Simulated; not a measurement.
The cost of calculations on B2H4O2

B2H4O2 (SMILES B=O.BO) has 8 atoms, and is taken here as neutral and with spin multiplicity 1. A run at the r²SCAN-D4/def2-SVP level (76 basis functions) needed 3.9 s, on 1 thread of an AMD EPYC (Zen 3).

Neighbour distances: B–O 1.19 to 1.32 Å, O–H 0.96 Å, B–H 1.15 to 1.19 Å. No bond of normal length joins BH3O and BHO, which come within 1.90 Å. Single points, computed with an electronic-structure code. Each one ran with 1 thread of an AMD EPYC (Zen 3).

Method     Basis                    Energy (hartree)  Wall time  Notes
r²SCAN-D4  def2-SVP (76 functions)  −202.34935        3.9 s      no search from other starts
HF         STO-3G (24 functions)    −198.81970        0.69 s

No cost ratio is given, since the runs differ in settings.

The r²SCAN-D4/def2-SVP run was launched with:
    dft run input.yaml --threads 1 --pin off --max-ram 2610MiB --events-out events.jsonl --progress --plain --runs-dir runs

Each time is the wall time of a single run on a host shared with other jobs, which makes it rough. The times of the program are those of a development build of December 2026. Unless noted, its times include a search for a lower state from other starts. The results hold for the settings shown, and need not be converged.
